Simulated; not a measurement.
# The cost of calculations on C3H3NO2S

C3H3NO2S (SMILES Oc1cnsc1O) has 10 atoms, and is taken here as neutral and with spin multiplicity 1. A run at the CCSD(T)/def2-SVP level (117 basis functions) took 16 s, on 2 threads of an Intel Xeon at 2.7 GHz. Every run below took under a minute.

Neighbour distances include: N–S 1.66 Å, C–S 1.73 Å, C–O 1.35 Å, C–N 1.31 Å. Single points, computed with an electronic-structure code. Hardware for each run: 2 threads of an Intel Xeon at 2.7 GHz.

| Method | Basis | Energy (hartree) | Correlation energy (hartree) | Wall time | Notes |
| --- | --- | --- | --- | --- | --- |
| MP2 | def2-TZVPP (270 functions) | −718.46615 | −1.31547 | 12 s | 11 frozen orbitals |
| CCSD(T) | def2-SVP (117 functions) | −717.73974 | −1.11705 | 16 s | 11 frozen orbitals |

No cost ratio is given, since the runs differ in settings.

Another geometry was used too. Neighbour distances include: N–S 1.63 Å, C–S 1.73 Å, C–O 1.36 Å, C–N 1.30 Å. Single point, computed with an electronic-structure code. Settings: def2-SVP (117 functions); no search from other starts. r²SCAN-D4 took 1.9 s on 2 threads of an Intel Xeon at 2.7 GHz. Result: energy −718.91974 hartree.

The CCSD(T)/def2-SVP run was launched with `dft run input.yaml --threads 2 --pin off --max-ram 4350MiB --events-out events.jsonl --progress --plain --runs-dir runs`.

Times are wall-clock times, each measured once on a shared host, where other jobs can slow it. The program was a development build of December 2026, and later builds may differ in speed. Unless noted, its times include a search for a lower state from other starts. Results belong to these settings; their convergence is not shown here.
